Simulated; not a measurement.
# CHAlNSe: results and run times by method

CHAlNSe (SMILES [Al][N+]#C[SeH]) has 5 atoms, and is taken here with a charge of +1 and with spin multiplicity 1. A run at the CCSD(T)/def2-TZVP level (153 basis functions) took 19 s, on 1 thread of an Intel Xeon 6975P-C (Granite Rapids).

Neighbour distances: C–Se 1.82 Å, Al–N 2.10 Å, C–N 1.16 Å, Se–H 1.48 Å. Single points, computed with an electronic-structure code. Hardware for each run: 1 thread of an Intel Xeon 6975P-C (Granite Rapids).

| Method | Basis | Energy (hartree) | Correlation energy (hartree) | HOMO–LUMO gap (eV) | Wall time | Notes |
| --- | --- | --- | --- | --- | --- | --- |
| PBE0 | def2-TZVPD (183 functions) | −2736.70545 | – | 5.23 | 5.7 s | also forces |
| CCSD(T) | def2-TZVP (153 functions) | −2735.15874 | −0.68899 | – | 19 s | 16 frozen orbitals |

No cost ratio is given, since the runs differ in settings.

Another geometry was used too. Neighbour distances: C–Se 1.76 Å, Al–N 1.89 Å, C–N 1.18 Å, Se–H 1.46 Å. Single point, computed with an electronic-structure code. Settings: def2-SVP (83 functions); no search from other starts. r²SCAN-D4 took 1.1 s on 1 thread of an Intel Xeon 6975P-C (Granite Rapids). Result: energy −2736.63106 hartree, HOMO–LUMO gap 2.48 eV.

The CCSD(T)/def2-TZVP run was launched with `dft run input.yaml --threads 1 --pin off --max-ram 2610MiB --events-out events.jsonl --progress --plain --runs-dir runs`.

Times are wall-clock times, each measured once on a shared host, where other jobs can slow it. The program was a development build of December 2026, and later builds may differ in speed. Unless noted, its times include a search for a lower state from other starts. The results hold for the settings shown, and need not be converged.
